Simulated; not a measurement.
# The cost of calculations on Li8H8

Li8H8 has 16 atoms, and is taken here as neutral and with spin multiplicity 3, which need not be its ground state. A run at the PBE0-D4/def2-TZVP level (160 basis functions) finished in 7.5 s, on 4 threads of an Arm Neoverse V1. Every run below took under ten seconds.

Neighbour distances: Li–Li 2.51 to 3.07 Å, Li–H 1.76 to 1.89 Å. Single points, run with an electronic-structure code. Settings: def2-TZVP (160 functions); unrestricted; no search from other starts. Hardware for each run: 4 threads of an Arm Neoverse V1.
- PBE-D4 (started from an earlier run): 4.7 s; energy −64.77549 hartree
- r²SCAN-D4 (started from an earlier run): 8.5 s; energy −64.93051 hartree
- PBE0-D4: 7.5 s; energy −64.81456 hartree

No ratio to PBE-D4 is drawn for r²SCAN-D4 or PBE0-D4, because of different settings or a start from an earlier run.

The PBE0-D4 run was launched with `dft run in.yaml --threads 4 --pin off --events-out ev --progress --plain --max-ram 3916MiB`.

Each time is the wall time of a single run on a shared host, where other jobs can slow it. The program was a development build of December 2026, and later builds may differ in speed. Results belong to these settings; their convergence is not shown here.
